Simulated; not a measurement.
# ZnGa32P32: results and run times by method

The system is a supercell of composition ZnGa32P32 with a charge of +1 per cell. A run at the HSE06 level (65 atoms, 1×1×1 shifted k mesh) needed 67 s, on one NVIDIA GB300 GPU and 8 threads of an Arm Neoverse V2. Every run below took under five minutes.

Cell: 65 atoms, edges of 10.877 Å, angles of 90°, 19.80 Å³ per atom. Single point with forces, populations and analysis of states, run with an electronic-structure code. Settings: plane waves to 420 eV with PAW; a 1×1×1 shifted k mesh; spin-polarised; symmetry off. HSE06 took 67 s on one NVIDIA GB300 GPU and 8 threads of an Arm Neoverse V2. Result: largest force 0.117 eV/Å.

At one k point in this cell, the results of HSE06 may be off.

Starting cell: 65 atoms, edges of 10.877 Å, angles of 90°, 19.80 Å³ per atom. Its atoms' positions may differ from those above. Relaxation of the atoms, computed with an electronic-structure code. Further output: populations. Settings: plane waves to 420 eV with PAW; a 1×1×1 shifted k mesh; no spin polarisation; symmetry off. PBEsol took 10 s on one NVIDIA H100 GPU and 4 threads of an AMD EPYC 7R13 (Zen 3). Result: no gap.

The HSE06 run was launched with `dft run in.yaml --threads 8 --pin off --max-ram 118750MiB --runs-dir r --events-out ev --progress --plain --backend cuda --devices 0,`.

Each time is the wall time of a single run on a host shared with other jobs, which makes it rough. Other jobs may have used the GPU too. The program was a development build of December 2026, and later builds may differ in speed. With spin, its times can include a search for a lower state. The 1×1×1 mesh is coarse, and a denser one would cost more. Results belong to these settings; their convergence is not shown here.
